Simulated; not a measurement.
# The cost of calculations on Ga2NH

Ga2NH has 4 atoms, and is taken here as neutral and with spin multiplicity 3, which need not be its ground state. A run at the CCSDT(Q)/cc-pVDZ level (73 basis functions) took 3.5 min, on 1 thread of an Arm Neoverse V1. Every run below took under five minutes.

Neighbour distances: Ga–N 1.68 to 1.84 Å, Ga–H 1.53 Å. Single points, run with an electronic-structure code. Settings: cc-pVDZ (73 functions). Each one ran with 1 thread of an Arm Neoverse V1.

| Method | Energy (hartree) | Correlation energy (hartree) | Wall time | Notes |
| --- | --- | --- | --- | --- |
| PBE | −3904.21464 | – | 26 s | unrestricted |
| r²SCAN | −3904.80433 | – | 91 s | unrestricted |
| HF | −3901.34068 | – | 23 s | unrestricted |
| B3LYP | −3904.95243 | – | 24 s | unrestricted |
| PBE0 | −3904.28358 | – | 17 s | unrestricted |
| ωB97M-V | −3904.62351 | – | 98 s | unrestricted |
| B2PLYP | −3903.97333 | – | 25 s | 29 frozen orbitals; unrestricted |
| RPA@PBE | −3901.72308 | −0.45564 | 34 s | 29 frozen orbitals; unrestricted |
| SC-NEVPT2(10,10) | −3901.58424 | – | 86 s | frozen core; restricted open-shell |
| CCSD(T) | −3901.62545 | −0.29009 | 1.9 min | 29 frozen orbitals; unrestricted |
| CCSDT(Q) | −3901.62916 | −0.29380 | 3.5 min | 29 frozen orbitals; unrestricted |

No ratio to PBE is drawn for the higher levels, because of different settings or searches for a lower state. Some correlated runs don't start from the lowest Hartree–Fock determinant. ⟨S²⟩ of the unrestricted determinant reaches 2.17, against 2.00 for a pure spin state. CCSDT(Q) lies 3.71 millihartree below CCSD(T). The T1 diagnostic reaches 0.050, so coupled cluster is less dependable here than usual.

The CCSDT(Q) run was launched with `dft run in.yaml --threads 1 --pin off --events-out ev --progress --plain --max-ram 2393MiB`.

Each time is the wall time of a single run on a shared host, where other jobs can slow it. The program was a development build of December 2026, and later builds may differ in speed. Unless noted, its times include a search for a lower state from other starts. The results hold for the settings shown, and need not be converged.
